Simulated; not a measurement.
# The cost of calculations on Mg3Se4

Mg3Se4 has 7 atoms, and is taken here as neutral and with spin multiplicity 1. A run at the PBE0-D4/def2-TZVPD level (333 basis functions) needed 28 s, on 4 threads of an Arm Neoverse V1. Every run below took under a minute.

Neighbour distances: Mg–Se 2.53 to 2.72 Å, Mg–Mg 2.97 to 3.05 Å. Single points, run with an electronic-structure code. Settings: def2-TZVPD (333 functions); no search from other starts. Each run used 4 threads of an Arm Neoverse V1.

| Method | Energy (hartree) | HOMO–LUMO gap (eV) | Wall time | Notes |
| --- | --- | --- | --- | --- |
| PBE-D4 | −10204.94935 | – | 13 s | started from an earlier run |
| r²SCAN-D4 | −10206.63038 | – | 27 s | started from an earlier run |
| PBE0-D4 | −10205.28612 | 0.78 | 28 s |  |

No ratio to PBE-D4 is drawn for r²SCAN-D4 or PBE0-D4, because of different settings or a start from an earlier run.

The PBE0-D4 run was launched with `dft run in.yaml --threads 4 --pin off --events-out ev --progress --plain --max-ram 4787MiB`.

Times are wall-clock times, each measured once on a shared host, where other jobs can slow it. The times of the program are those of a development build of December 2026. Results belong to these settings; their convergence is not shown here.
